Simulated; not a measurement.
# The cost of calculations on CH2BLi

CH2BLi (SMILES [Li-]1[B+][CH2]1) has 5 atoms, and is taken here as neutral and with spin multiplicity 3, which need not be its ground state. A run at the r²SCAN-D4/def2-SVP level (47 basis functions) needed 1.8 s, on 1 thread of an Arm Neoverse V2. Every run below took under ten seconds.

Neighbour distances: B–C 1.42 Å, Li–C 2.42 Å, Li–B 2.04 Å, C–H 1.09 to 1.10 Å. Single points, run with an electronic-structure code. Settings: unrestricted. Each one ran with 1 thread of an Arm Neoverse V2.
- r²SCAN-D4 (def2-SVP, 47 functions; no search from other starts): 1.8 s; energy −71.41179 hartree
- HF (STO-3G, 17 functions): 0.26 s; energy −70.07165 hartree

No ratio is drawn from the two times, since the runs differ in settings. ⟨S²⟩ of the unrestricted determinant reaches 2.37, against 2.00 for a pure spin state.

The r²SCAN-D4/def2-SVP run was launched with `dft run input.yaml --threads 1 --pin off --max-ram 2610MiB --events-out events.jsonl --progress --plain --runs-dir runs`.

Times are wall-clock times, each measured once on a shared host, where other jobs can slow it. The program was a development build of December 2026, and later builds may differ in speed. Unless noted, its times include a search for a lower state from other starts. Results belong to these settings; their convergence is not shown here.
